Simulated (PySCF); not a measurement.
# Timings for C7H20AlN: KT2 and PBE0

C7H20AlN (SMILES C[C](C)(C)[AlH2-][N+](C)(C)C) has 29 atoms, and is taken here as neutral and with spin multiplicity 1. An NMR calculation at the PBE0/pcSseg-1 level (260 basis functions) finished in 2.2 min in PySCF, on 1 thread of an Arm Neoverse N1. Every run below took under five minutes.

Neighbour distances include: Al–N 2.09 Å, Al–C 2.01 Å, C–N 1.47 Å, C–C 1.53 to 1.54 Å. NMR calculations, computed with PySCF 2.14.0 (with in-house routines). Settings: pcSseg-1 (260 functions); density fitting. Each run used 1 thread of an Arm Neoverse N1.
- KT2: 2.7 min; mean C shielding 146.0 ppm, mean H shielding 29.22 ppm, HOMO–LUMO gap 4.77 eV
- PBE0 (also field gradients): 2.2 min; mean C shielding 148.8 ppm, mean H shielding 29.39 ppm, HOMO–LUMO gap 6.87 eV

No cost ratio is given, since the runs differ in settings.

Each time is the wall time of a single run on a host shared with other jobs, which makes it rough. The results hold for the settings shown, and need not be converged.
